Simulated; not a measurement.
# How long does CCSD(T) take for CH7BFGeN?

CH7BFGeN has 12 atoms, and is taken here as neutral and with spin multiplicity 1. A run at the CCSD(T)/def2-TZVPP level (270 basis functions) finished in 90 s, on 4 threads of an Intel Xeon 6975P-C (Granite Rapids).

Neighbour distances include: Ge–F 1.77 Å, Ge–N 2.20 Å, B–Ge 2.25 Å, C–N 1.45 Å. Single points, computed with an electronic-structure code. Each run used 4 threads of an Intel Xeon 6975P-C (Granite Rapids).

| Method | Basis | Energy (hartree) | Correlation energy (hartree) | HOMO–LUMO gap (eV) | Dipole (D) | Wall time | Notes |
| --- | --- | --- | --- | --- | --- | --- | --- |
| PBE-D4 | def2-TZVPP (270 functions) | −2298.32976 | – | 3.48 | 3.18 | 1.8 s | also forces |
| r²SCAN-D4 | def2-TZVPP (270 functions) | −2298.77759 | – | 3.84 | 3.32 | 3.0 s | also forces |
| PBE0-D4 | def2-TZVPP (270 functions) | −2298.39637 | – | 5.30 | – | 2.2 s |  |
| ωB97M-V | def2-TZVPP (270 functions) | −2298.69216 | – | 9.25 | 3.27 | 7.5 s | also forces |
| ωB97X-V | def2-TZVPP (270 functions) | −2298.63745 | – | 9.47 | – | 5.0 s |  |
| B2PLYP | def2-TZVPP (270 functions) | −2298.36676 | – | – | – | 4.1 s | 13 frozen orbitals |
| MP2 | def2-QZVPP (527 functions) | −2297.38701 | −1.33277 | – | – | 22 s | 13 frozen orbitals |
| CCSD(T) | def2-TZVPP (270 functions) | −2297.08510 | −1.08359 | – | – | 90 s | 13 frozen orbitals |

With matching settings and hardware, r²SCAN-D4/def2-TZVPP took about 1.6 times as long as PBE-D4/def2-TZVPP, and ωB97M-V/def2-TZVPP about 4.2 times. No ratio to PBE-D4/def2-TZVPP is drawn for the other higher levels, since the runs differ in settings.

The CCSD(T)/def2-TZVPP run was launched with `dft run in.yaml --threads 4 --pin off --events-out ev --progress --plain --max-ram 10444MiB`.

Each time is the wall time of a single run on a shared host, where other jobs can slow it. The program was a development build of December 2026, and later builds may differ in speed. Unless noted, its times include a search for a lower state from other starts. The results hold for the settings shown, and need not be converged.
